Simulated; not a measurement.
# Timings for C4H10CaO: HF and r²SCAN

C4H10CaO has 16 atoms, and is taken here as neutral and with spin multiplicity 1. A run at the r²SCAN-D4/def2-SVP level (144 basis functions) needed 12 s, on 2 threads of an AMD EPYC (Zen 3). Every run below took under a minute.

Neighbour distances include: Ca–O 1.91 Å, Ca–C 2.77 to 3.11 Å, C–O 1.36 Å, C–C 1.53 to 1.55 Å. Single points, run with an electronic-structure code. Each run used 2 threads of an AMD EPYC (Zen 3).

| Method | Basis | Energy (hartree) | Wall time | Notes |
| --- | --- | --- | --- | --- |
| r²SCAN-D4 | def2-SVP (144 functions) | −910.81487 | 12 s | no search from other starts |
| HF | STO-3G (48 functions) | −899.11326 | 2.1 s |  |

No ratio is drawn from the two times, since the runs differ in settings.

The r²SCAN-D4/def2-SVP run was launched with `dft run input.yaml --threads 2 --pin off --max-ram 4350MiB --events-out events.jsonl --progress --plain --runs-dir runs`.

Each time is the wall time of a single run on a host shared with other jobs, which makes it rough. The program was a development build of December 2026, and later builds may differ in speed. Unless noted, its times include a search for a lower state from other starts. Results belong to these settings; their convergence is not shown here.
